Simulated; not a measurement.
# The cost of calculations on Si3Se2

Si3Se2 has 5 atoms, and is taken here with a charge of +1 and with spin multiplicity 2. A run at the CCSD(T)/def2-SVP level (118 basis functions) took 32 s, on 4 threads of an Arm Neoverse V2, building on an earlier run. Every run below took under a minute.

Neighbour distances: Si–Se 2.09 to 2.32 Å, Si–Si 2.45 Å. Single points, run with an electronic-structure code. Settings: unrestricted; no search from other starts. Each one ran with 4 threads of an Arm Neoverse V2.

| Method | Basis | Energy (hartree) | Correlation energy (hartree) | Wall time | Notes |
| --- | --- | --- | --- | --- | --- |
| PBE-D4 | def2-TZVP (207 functions) | −5670.23344 | – | 5.5 s | started from an earlier run; also forces |
| revPBE-D4 | def2-TZVP (207 functions) | −5670.82744 | – | 4.7 s | started from an earlier run |
| r²SCAN-D4 | def2-TZVP (207 functions) | −5671.26082 | – | 15 s | started from an earlier run |
| HF | STO-3G (63 functions) | −5603.77640 | – | 0.95 s |  |
| CAM-B3LYP-D4 | def2-TZVP (207 functions) | −5671.60196 | – | 14 s | started from an earlier run |
| PBE0-D4 | def2-TZVP (207 functions) | −5670.43906 | – | 12 s | started from an earlier run |
| r²SCAN0-D4 | def2-TZVP (207 functions) | −5671.22130 | – | 22 s | started from an earlier run |
| MP2 | def2-TZVP (207 functions) | −5667.05559 | −0.80227 | 11 s | 33 frozen orbitals; started from an earlier run |
| CCSD(T) | def2-SVP (118 functions) | −5666.10733 | −0.75575 | 32 s | 33 frozen orbitals; started from an earlier run |

No ratio to PBE-D4/def2-TZVP is drawn for the higher levels, since the runs differ in settings. ⟨S²⟩ of the unrestricted determinant reaches 1.00, against 0.75 for a pure spin state.

The CCSD(T)/def2-SVP run was launched with `dft run in.yaml --threads 4 --pin off --events-out ev --progress --plain --max-ram 4787MiB`.

Each time is the wall time of a single run on a shared host, where other jobs can slow it. The program was a development build of December 2026, and later builds may differ in speed. The results hold for the settings shown, and need not be converged.
